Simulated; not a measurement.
# How long does HSE06 take for Ge3Si13?

The system is a periodic cell of composition Ge3Si13. A run at the HSE06+SOC level (128 atoms, 1×1×1 k mesh) finished in 13 min, on one NVIDIA GB200 GPU and 8 threads of an Arm Neoverse V2.

Cell: 128 atoms, space group P1, edges of 15.480 Å, angles of 60°, 20.49 Å³ per atom. Single point with forces, populations and analysis of states, run with an electronic-structure code. Settings: plane waves to 420 eV with PAW; a 1×1×1 k mesh; noncollinear spin. HSE06+SOC took 13 min on one NVIDIA GB200 GPU and 8 threads of an Arm Neoverse V2. Result: gap 1.20 eV, largest force 0.109 eV/Å.

Starting cell: 128 atoms, space group P1, edges of 15.497 Å, angles of 60°, 20.56 Å³ per atom. Relaxation of the atoms and part of the cell, run with an electronic-structure code. Further output: populations. Settings: plane waves to 420 eV with PAW; a 1×1×1 shifted k mesh; no spin polarisation. PBEsol took 5.4 s on one NVIDIA GB200 GPU and 8 threads of an Arm Neoverse V2. Result: relaxed volume 20.49 Å³/atom, gap 0.97 eV.

The HSE06+SOC run was launched with `dft run in.yaml --threads 8 --pin off --max-ram 118750MiB --runs-dir r --events-out ev --progress --plain --backend cuda --devices 0, --max-vram 170GiB`.

Each time is the wall time of a single run on a host shared with other jobs, which makes it rough. Other jobs may have used the GPU too. The times of the program are those of a development build of December 2026. With spin, its times can include a search for a lower state. Gaps are read on the k mesh, which can miss the band edges. Results belong to these settings; their convergence is not shown here.
